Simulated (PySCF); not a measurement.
What PBE and PBE0 cost for HoNH3

HoNH3 has 5 atoms, and is taken here with a charge of +3 and with spin multiplicity 1. A run at the PBE0 level (62 basis functions) needed 1.6 s in PySCF, on 2 threads of an Arm Neoverse V1, building on an earlier run.

Neighbour distances: Ho–N 2.31 Å, N–H 1.06 Å. Single points with forces, run with PySCF 2.14.0. Settings: Ho lcecp-1-SVP with ECP56, N def2-SVP, H def2-SVP (62 functions); density fitting; 10 f electrons in the core, outside the multiplicity; started from an earlier run. Each one ran with 2 threads of an Arm Neoverse V1.

Method     Energy (hartree)  HOMO–LUMO gap (eV)  Wall time
PBE        −92.77450         5.07                1.9 s
TPSS       −92.85610         5.35                2.8 s
CAM-B3LYP  −92.78030         9.98                2.3 s
PBE0       −92.77284         7.56                1.6 s

No ratio to PBE is drawn for TPSS, CAM-B3LYP or PBE0, because of a start from an earlier run.

The PBE0 run was launched with:
    OMP_NUM_THREADS=2 python run.py

Times are wall-clock times, each measured once on a host shared with other jobs, which makes it rough. The results hold for the settings shown, and need not be converged.
